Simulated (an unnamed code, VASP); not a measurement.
# Timings for In4SbN3: PBE and r²SCAN

The system is a crystal of composition In4SbN3. A run at the r²SCAN level (8 atoms, 8×4×6 k mesh) needed 38 min in VASP, with 1 MPI rank on an Intel Xeon.

Cell: 8 atoms, space group Pmm2, edges of 3.638, 7.851 and 5.352 Å, angles of 90°, 19.11 Å³ per atom. Single points with forces and stress, run with VASP 6.6.1. Settings: an 8×4×6 k mesh; no spin polarisation.

| Method | Basis | Gap (eV) | Pressure (GPa) | Largest force (eV/Å) | Wall time | Hardware |
| --- | --- | --- | --- | --- | --- | --- |
| PBE | PAW (In_d, N, Sb), 600 eV | none | 3.2 | 0.138 | 7.2 min | 1 MPI rank, AMD EPYC (Zen 5) |
| r²SCAN | PAW (In_d, N, Sb), 660 eV | none | 0.5 | 0.056 | 38 min | 1 MPI rank, Intel Xeon |

No ratio is drawn from the two times, since the runs differ in hardware and settings. The time of r²SCAN includes a first step with PBE, which took 7.3 min.

Starting cell: 8 atoms, space group Pmm2, edges of 3.668, 7.965 and 5.396 Å, angles of 90°, 19.71 Å³ per atom. Relaxation of cell and atoms, run with the unnamed code. Settings: plane waves to 500 eV with PAW; a 6×4×4 k mesh; no spin polarisation; r²SCAN. Result: relaxed volume 19.11 Å³/atom, no gap.

Each step of the r²SCAN (VASP) run was launched with `mpirun -np 1 vasp_std > vasp.out`.

Times are wall-clock times, each measured once on a shared host, where other jobs can slow it. The unnamed code was a development build of December 2026. The results hold for the settings shown, and need not be converged.
